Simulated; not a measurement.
# BTeOF: results and run times by method

BTeOF has 4 atoms, and is taken here as neutral and with spin multiplicity 1. A run at the r²SCAN-D4/def2-SVP level (68 basis functions) finished in 3.3 s, on 1 thread of an Intel Xeon at 2.5 GHz (Skylake/Cascade Lake).

Neighbour distances: B–Te 2.65 Å, B–F 1.30 Å, B–O 1.19 Å. Single points, run with an electronic-structure code. Each one ran with 1 thread of an Intel Xeon at 2.5 GHz (Skylake/Cascade Lake).

| Method | Basis | Energy (hartree) | Wall time | Notes |
| --- | --- | --- | --- | --- |
| r²SCAN-D4 | def2-SVP (68 functions) | −467.78021 | 3.3 s | no search from other starts; core potential |
| HF | STO-3G (42 functions) | −6743.37619 | 1.2 s |  |

No cost ratio is given, since the runs differ in settings.

The r²SCAN-D4/def2-SVP run was launched with `dft run input.yaml --threads 1 --pin off --max-ram 2610MiB --events-out events.jsonl --progress --plain --runs-dir runs`.

Times are wall-clock times, each measured once on a shared host, where other jobs can slow it. The program was a development build of December 2026, and later builds may differ in speed. Unless noted, its times include a search for a lower state from other starts. The results hold for the settings shown, and need not be converged.
